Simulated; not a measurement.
# SnGeH4O at 2 levels of theory: results, times and hardware

SnGeH4O (SMILES [OH][Sn][GeH3]) has 7 atoms, and is taken here as neutral and with spin multiplicity 3, which need not be its ground state. A run at the PBE0/def2-TZVPD level (186 basis functions) finished in 8.4 s, on 2 threads of an Intel Xeon Platinum 8259CL (Cascade Lake). Every run below took under ten seconds.

Neighbour distances: Sn–Ge 2.78 Å, Sn–O 2.04 Å, Ge–H 1.57 Å, O–H 0.98 Å. Single point, run with an electronic-structure code. Settings: def2-TZVPD (186 functions); unrestricted; core potential. PBE0 took 8.4 s on 2 threads of an Intel Xeon Platinum 8259CL (Cascade Lake). Result: energy −2368.58011 hartree.

Another geometry was used too. Neighbour distances: Sn–Ge 2.68 Å, Sn–O 2.00 Å, Ge–H 1.52 to 1.53 Å, O–H 0.96 Å. Single point, run with an electronic-structure code. Settings: def2-SVP (92 functions); unrestricted; no search from other starts; core potential. r²SCAN-D4 took 2.5 s on 2 threads of an Intel Xeon Platinum 8259CL (Cascade Lake). Result: energy −2368.57353 hartree.

The PBE0/def2-TZVPD run was launched with `dft run input.yaml --threads 2 --pin off --max-ram 4350MiB --events-out events.jsonl --progress --plain --runs-dir runs`.

Each time is the wall time of a single run on a host shared with other jobs, which makes it rough. The program was a development build of December 2026, and later builds may differ in speed. Unless noted, its times include a search for a lower state from other starts. The results hold for the settings shown, and need not be converged.
